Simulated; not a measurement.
# C4H4ClNO at 3 levels of theory: results, times and hardware

C4H4ClNO (SMILES Nc1coc(Cl)c1) has 11 atoms, and is taken here as neutral and with spin multiplicity 1. A run at the CCSD(T)/def2-SVP level (122 basis functions) took 21 s, on 2 threads of an Intel Xeon at 2.7 GHz.

Neighbour distances include: C–Cl 1.71 Å, C–O 1.34 to 1.38 Å, C–N 1.39 Å, C–C 1.37 to 1.44 Å. Single points, run with an electronic-structure code. Hardware for each run: 2 threads of an Intel Xeon at 2.7 GHz.

| Method | Basis | Energy (hartree) | Correlation energy (hartree) | Wall time | Notes |
| --- | --- | --- | --- | --- | --- |
| MP2 | def2-TZVPP (284 functions) | −743.94778 | −1.25941 | 12 s | 11 frozen orbitals |
| CCSD(T) | def2-SVP (122 functions) | −743.28333 | −1.08008 | 21 s | 11 frozen orbitals |

No ratio is drawn from the two times, since the runs differ in settings.

Another geometry was used too. Neighbour distances include: C–Cl 1.70 Å, C–O 1.34 to 1.36 Å, C–N 1.38 Å, C–C 1.36 to 1.43 Å. Single point, computed with an electronic-structure code. Settings: def2-SVP (122 functions); no search from other starts. r²SCAN-D4 took 2.4 s on 2 threads of an Intel Xeon at 2.7 GHz. Result: energy −744.43570 hartree.

The CCSD(T)/def2-SVP run was launched with `dft run input.yaml --threads 2 --pin off --max-ram 4350MiB --events-out events.jsonl --progress --plain --runs-dir runs`.

Times are wall-clock times, each measured once on a shared host, where other jobs can slow it. The times of the program are those of a development build of December 2026. Unless noted, its times include a search for a lower state from other starts. The results hold for the settings shown, and need not be converged.
